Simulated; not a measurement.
# What B2GP-PLYP and RPA@r²SCAN cost for C4H8O3

C4H8O3 has 15 atoms, and is taken here with a charge of +1 and with spin multiplicity 2. A run at the RPA@r²SCAN/6-31G* level (114 basis functions) took 21 s, on 4 threads of an Arm Neoverse V2.

Neighbour distances: C–O 1.21 to 1.43 Å, C–C 1.51 to 1.52 Å, O–H 0.97 Å, C–H 1.09 to 1.10 Å. Single point, run with an electronic-structure code. Settings: cc-pVDZ (138 functions); unrestricted. B2GP-PLYP (7 frozen orbitals) took 6.5 s on 4 threads of an Arm Neoverse V2. Result: energy −382.09727 hartree.

Another geometry was used too. Neighbour distances: C–O 1.21 to 1.47 Å, C–C 1.49 to 1.51 Å, O–H 1.00 Å, C–H 1.03 to 1.17 Å. The geometry need not be a minimum. Single point, computed with an electronic-structure code. Settings: 6-31G* (114 functions); unrestricted. RPA@r²SCAN (7 frozen orbitals) took 21 s on 4 threads of an Arm Neoverse V2. Result: energy −381.85476 hartree, correlation energy −1.58936 hartree.

The RPA@r²SCAN/6-31G* run was launched with `dft run in.yaml --threads 4 --pin off --events-out ev --progress --plain --max-ram 11315MiB`.

Times are wall-clock times, each measured once on a shared host, where other jobs can slow it. The program was a development build of December 2026, and later builds may differ in speed. Unless noted, its times include a search for a lower state from other starts. Results belong to these settings; their convergence is not shown here.
